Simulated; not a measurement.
# InBiO3 at 2 levels of theory: results, times and hardware

The system is a crystal of composition InBiO3. A run at the r²SCAN level (20 atoms, 4×3×4 k mesh) finished in 2.3 min, on 1 thread of an Arm Neoverse V1. Every run below took under five minutes.

Cell: 20 atoms, space group Pnma, edges of 6.096, 8.204 and 5.678 Å, angles of 90°, 14.20 Å³ per atom. Single points with forces, stress, populations and field gradients, run with an electronic-structure code. Settings: a 4×3×4 k mesh; no spin polarisation. Each run used 1 thread of an Arm Neoverse V1.

| Method | Basis | Gap (eV) | Pressure (GPa) | Largest force (eV/Å) | Wall time | Notes |
| --- | --- | --- | --- | --- | --- | --- |
| PBE | PAW, 420 eV | 2.37 | −0.1 | 0.116 | 59 s |  |
| r²SCAN | PAW, 500 eV | 2.84 | −5.3 | 0.372 | 2.3 min | also fields on a grid |

No cost ratio is given, since the runs differ in settings.

The r²SCAN run was launched with `dft run input.yaml --threads 1 --pin off --max-ram 2560MiB --backend cpu --events-out ev --progress --plain --runs-dir out`.

Each time is the wall time of a single run on a host shared with other jobs, which makes it rough. The program was a development build of December 2026, and later builds may differ in speed. Gaps are read on the k mesh, which can miss the band edges. The results hold for the settings shown, and need not be converged.
